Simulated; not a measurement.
# Timings for C3H3FO: LDA, CCSD(T) and more

C3H3FO (SMILES OC1=C(F)C1) has 8 atoms, and is taken here as neutral and with spin multiplicity 1. A run at the CCSD(T)/def2-TZVPP level (197 basis functions) needed 66 s, on 2 threads of an Intel Xeon Platinum 8259CL (Cascade Lake). Every run below took under five minutes.

Neighbour distances include: C–F 1.31 Å, C–O 1.33 Å, C–C 1.28 to 1.51 Å, O–H 0.96 Å. Single points, computed with an electronic-structure code. Each run used 2 threads of an Intel Xeon Platinum 8259CL (Cascade Lake).

| Method | Basis | Energy (hartree) | Correlation energy (hartree) | HOMO–LUMO gap (eV) | Dipole (D) | Wall time | Notes |
| --- | --- | --- | --- | --- | --- | --- | --- |
| LDA | def2-TZVPP (197 functions) | −288.96515 | – | 4.81 | – | 1.4 s |  |
| revPBE-D4 | def2-TZVPP (197 functions) | −291.12520 | – | 4.77 | – | 2.0 s |  |
| B97M-V | def2-TZVPP (197 functions) | −291.13511 | – | 5.37 | – | 8.5 s |  |
| r²SCAN-D4 | def2-TZVPP (197 functions) | −291.04491 | – | 5.68 | 1.43 | 4.3 s | also forces |
| HSE06-D4 | def2-TZVPP (197 functions) | −290.86969 | – | 6.18 | – | 3.0 s |  |
| PBE0-D4 | def2-TZVPP (197 functions) | −290.88368 | – | 6.96 | – | 2.9 s |  |
| r²SCANh-D4 | def2-TZVPP (197 functions) | −291.02830 | – | 6.44 | – | 4.2 s |  |
| B2PLYP | def2-TZVPP (197 functions) | −290.98495 | – | – | – | 6.0 s | 5 frozen orbitals |
| MP2 | def2-QZVPP (375 functions) | −290.68594 | −1.03120 | – | – | 18 s | 5 frozen orbitals |
| RPA@PBE | def2-TZVPP (197 functions) | −291.06180 | −1.47496 | – | – | 4.7 s | 5 frozen orbitals |
| CCSD(T) | def2-TZVPP (197 functions) | −290.65410 | −1.01216 | – | – | 66 s | 5 frozen orbitals |

At the same numerical settings on the same kind of machine, B2PLYP/def2-TZVPP took about 4.5 times as long as LDA/def2-TZVPP, RPA@PBE/def2-TZVPP about 3.5 times and CCSD(T)/def2-TZVPP about 49 times. No ratio to LDA/def2-TZVPP is drawn for r²SCAN-D4/def2-TZVPP or MP2/def2-QZVPP, since the runs differ in settings.

The CCSD(T)/def2-TZVPP run was launched with `dft run in.yaml --threads 2 --pin off --events-out ev --progress --plain --max-ram 4352MiB`.

Times are wall-clock times, each measured once on a shared host, where other jobs can slow it. The times of the program are those of a development build of December 2026. Unless noted, its times include a search for a lower state from other starts. The results hold for the settings shown, and need not be converged.
